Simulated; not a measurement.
# Li3Te: results and run times by method

Li3Te has 4 atoms, and is taken here as neutral and with spin multiplicity 2. A run at the PBE0-D4/def2-TZVP level (92 basis functions) needed 1.6 s, on 4 threads of an Arm Neoverse V2.

Neighbour distances: Li–Te 2.50 Å. Single points, computed with an electronic-structure code. Settings: def2-TZVP (92 functions); unrestricted; core potential. Hardware for each run: 4 threads of an Arm Neoverse V2.

| Method | Energy (hartree) | Wall time | Notes |
| --- | --- | --- | --- |
| PBE-D4 | −290.58678 | 0.90 s | no search from other starts; started from an earlier run |
| r²SCAN-D4 | −290.75309 | 2.2 s | no search from other starts; started from an earlier run |
| PBE0-D4 | −290.61733 | 1.6 s |  |

No ratio to PBE-D4 is drawn for r²SCAN-D4 or PBE0-D4, because of different settings or a start from an earlier run.

The PBE0-D4 run was launched with `dft run in.yaml --threads 4 --pin off --events-out ev --progress --plain --max-ram 3916MiB`.

Each time is the wall time of a single run on a shared host, where other jobs can slow it. The times of the program are those of a development build of December 2026. Unless noted, its times include a search for a lower state from other starts. Results belong to these settings; their convergence is not shown here.
